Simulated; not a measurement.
Al2O3: results and run times by method

The system is a crystal of composition Al2O3. A run at the HSE06 level (10 atoms, 6×6×6 k mesh) took 5.6 min, on 4 threads of an Arm Neoverse V1. Every run below took under ten minutes.

Cell: 10 atoms, space group Cmc2_1, edges of 5.564, 5.564 and 4.929 Å, angles of 90°, 90° and 59.3°, 13.13 Å³ per atom. Single points with forces, stress and bands on a path, run with an electronic-structure code. Settings: a 6×6×6 k mesh; no spin polarisation. Each one ran with 4 threads of an Arm Neoverse V1.

Method  Basis        Gap (eV)  Pressure (GPa)  Largest force (eV/Å)  Wall time  Notes
PBE     PAW, 420 eV  4.35      4.4             0.182                 13 s       also fields on a grid
r²SCAN  PAW, 500 eV  4.97      0.0             0.002                 14 s
HSE06   PAW, 420 eV  6.07      0.0             0.063                 5.6 min
PBE0    PAW, 420 eV  6.82      −0.1            0.069                 5.1 min

No ratio to PBE is drawn for r²SCAN, HSE06 or PBE0, since the runs differ in settings. The gap is 1.72 eV wider with HSE06 than with PBE.

Starting cell: 10 atoms, space group Cmc2_1, edges of 5.564, 5.564 and 4.925 Å, angles of 90°, 90° and 59.3°, 13.11 Å³ per atom. Relaxations of cell and atoms, computed with an electronic-structure code. Settings: a 6×6×6 k mesh; no spin polarisation. Hardware for each run: 4 threads of an Arm Neoverse V1.

Method      Basis        Relaxed volume (Å³/atom)  Gap (eV)  Wall time  Notes
PBE-D3(BJ)  PAW, 420 eV  13.25                     4.29      59 s
r²SCAN      PAW, 500 eV  13.13                     4.97      46 s       also fields on a grid

No ratio is drawn from the two times, since the runs differ in settings.

The HSE06 run was launched with:
    dft run input.yaml --threads 4 --pin off --max-ram 6451MiB --backend cpu --events-out ev --progress --plain --runs-dir out

Each time is the wall time of a single run on a host shared with other jobs, which makes it rough. The times of the program are those of a development build of December 2026. Gaps are read on the k mesh, which can miss the band edges. The results hold for the settings shown, and need not be converged.
